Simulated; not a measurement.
Timings for CH4AlNO: PBE, CCSD(T) and more

CH4AlNO (SMILES C=NO.[AlH]) has 8 atoms, and is taken here as neutral and with spin multiplicity 1. A run at the CCSD(T)/aug-cc-pVDZ level (132 basis functions) finished in 29 s, on 1 thread of an Intel Xeon at 2.7 GHz. Every run below took under a minute.

Neighbour distances include: N–O 1.39 Å, C–N 1.26 Å, Al–H 1.61 Å, O–H 0.97 Å. No bond of normal length joins AlH and CH3NO, which come within 2.64 Å. Single points, computed with an electronic-structure code. Settings: aug-cc-pVDZ (132 functions). Hardware for each run: 1 thread of an Intel Xeon at 2.7 GHz.

Method              Energy (hartree)  Correlation energy (hartree)  Wall time  Notes
PBE                 −412.48800        –                             3.6 s
HF                  −411.32732        –                             2.0 s
B3LYP               −412.84376        –                             4.5 s
revPBE0-D3(BJ)-ATM  −412.69760        –                             5.7 s
ωB97M-V             −412.74280        –                             14 s
CCSD(T)             −411.96624        −0.63890                      29 s       8 frozen orbitals

At the same numerical settings on the same kind of machine, ωB97M-V took about 3.8 times as long as PBE. No ratio to PBE is drawn for CCSD(T), since the runs differ in settings.

The CCSD(T) run was launched with:
    dft run in.yaml --threads 1 --pin off --max-ram 2610MiB --events-out events.jsonl --progress --plain --runs-dir runs

Each time is the wall time of a single run on a shared host, where other jobs can slow it. The program was a development build of December 2026, and later builds may differ in speed. Unless noted, its times include a search for a lower state from other starts. The results hold for the settings shown, and need not be converged.
